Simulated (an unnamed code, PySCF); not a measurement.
# How long does PBE0 take for C3H10O2Si?

C3H10O2Si (SMILES CC(C)O[SiH2]O) has 16 atoms, and is taken here as neutral and with spin multiplicity 1. An NMR calculation at the PBE0/def2-TZVP level (252 basis functions) finished in 41 s in PySCF, on 1 thread of an Arm Neoverse V1.

Neighbour distances include: Si–O 1.62 Å, C–O 1.40 Å, C–C 1.53 Å, Si–H 1.46 Å. NMR calculations with field gradients, computed with PySCF 2.14.0 (with in-house routines). Settings: density fitting. Each one ran with 1 thread of an Arm Neoverse V1.

| Method | Basis | Mean C shielding (ppm) | Mean H shielding (ppm) | HOMO–LUMO gap (eV) | Wall time |
| --- | --- | --- | --- | --- | --- |
| revPBE | pcSseg-1 (159 functions) | 141.6 | 29.41 | 6.57 | 26 s |
| PBE0 | def2-TZVP (252 functions) | 148.6 | 29.60 | 8.56 | 41 s |

No ratio is drawn from the two times, since the runs differ in settings.

Neighbour distances include: Si–O 1.62 Å, C–O 1.40 Å, C–C 1.53 Å, Si–H 1.46 Å. Single point, computed with the unnamed code. Settings: def2-SVP (138 functions); no search from other starts. r²SCAN-D4 result: energy −559.87892 hartree.

The r²SCAN-D4/def2-SVP run was launched with `dft run input.yaml --threads 2 --pin off --max-ram 4350MiB --events-out events.jsonl --progress --plain --runs-dir runs`.

Times are wall-clock times, each measured once on a shared host, where other jobs can slow it. Results belong to these settings; their convergence is not shown here.
